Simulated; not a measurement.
# Timings for Na2MnCl4: PBE and r²SCAN

The system is a crystal of composition Na2MnCl4. A run at the r²SCAN+U level (14 atoms, 4×2×6 k mesh) finished in 85 s, on 4 threads of an Intel Xeon Platinum 8488C (Sapphire Rapids). Every run below took under five minutes.

Cell: 14 atoms, space group Pbam, edges of 6.930, 11.860 and 3.860 Å, angles of 90°, 22.66 Å³ per atom. Single points with forces and stress, computed with an electronic-structure code.
- PBE (plane waves to 420 eV with PAW; 4×2×4 mesh; spin-polarised; also populations): 15 s on 4 threads of an Intel Xeon 6975P-C (Granite Rapids); gap 2.00 eV, pressure 0.8 GPa, largest force 0.071 eV/Å, net moment 10.00 μB
- r²SCAN+U (plane waves to 500 eV with PAW (an earlier set); 4×2×6 mesh; U = 2.7 eV on Mn; no spin polarisation): 85 s on 4 threads of an Intel Xeon Platinum 8488C (Sapphire Rapids); no gap, pressure −3.7 GPa, largest force 0.912 eV/Å

No cost ratio is given, since the runs differ in hardware and settings.

The r²SCAN+U run was launched with `dft run input.yaml --threads 4 --pin off --max-ram 10240MiB --backend cpu --events-out ev --progress --plain --runs-dir out`.

Times are wall-clock times, each measured once on a shared host, where other jobs can slow it. The times of the program are those of a development build of December 2026. With spin, its times can include a search for a lower state. Gaps are read on the k mesh, which can miss the band edges. Results belong to these settings; their convergence is not shown here.
